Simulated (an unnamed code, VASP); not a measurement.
# How long does HSE06 take for Rb2KSbF6?

The system is a crystal of composition Rb2KSbF6. A run at the HSE06 level (10 atoms, 2×2×2 k mesh) needed 7.6 min in VASP, with 1 MPI rank on an AMD EPYC 7R13 (Zen 3).

Starting cell: 10 atoms, space group Fm-3m, edges of 6.452 Å, angles of 60°, 18.99 Å³ per atom. Relaxation of cell and atoms, run with the unnamed code. Settings: plane waves to 420 eV with PAW; a 4×4×4 k mesh; no spin polarisation; PBE-D3(BJ) on 2 threads of an Arm Neoverse V2. Result: relaxed volume 21.05 Å³/atom, gap 4.07 eV.

Another cell: 10 atoms, space group Fm-3m, edges of 6.518 Å, angles of 60°, 19.58 Å³ per atom. Single point with forces and stress, computed with VASP 6.6.1. Settings: plane waves to 520 eV with PAW (F, K_sv, Rb_sv, Sb); a 2×2×2 k mesh; no spin polarisation. HSE06 (PRECFOCK = Fast) took 7.6 min with 1 MPI rank on an AMD EPYC 7R13 (Zen 3). Result: gap 5.40 eV, pressure 1.0 GPa, largest force 0.986 eV/Å.

The forces show that the atoms are well away from equilibrium. The time of HSE06 includes a first step with PBE, which took 29 s. A busy host probably lengthened the run of HSE06.

Each step of the HSE06 run was launched with `mpirun -np 1 vasp_std > vasp.out`.

Times are wall-clock times, each measured once on a host shared with other jobs, which makes it rough. The unnamed code was a development build of December 2026. Gaps are read on the k mesh, which can miss the band edges. Results belong to these settings; their convergence is not shown here.
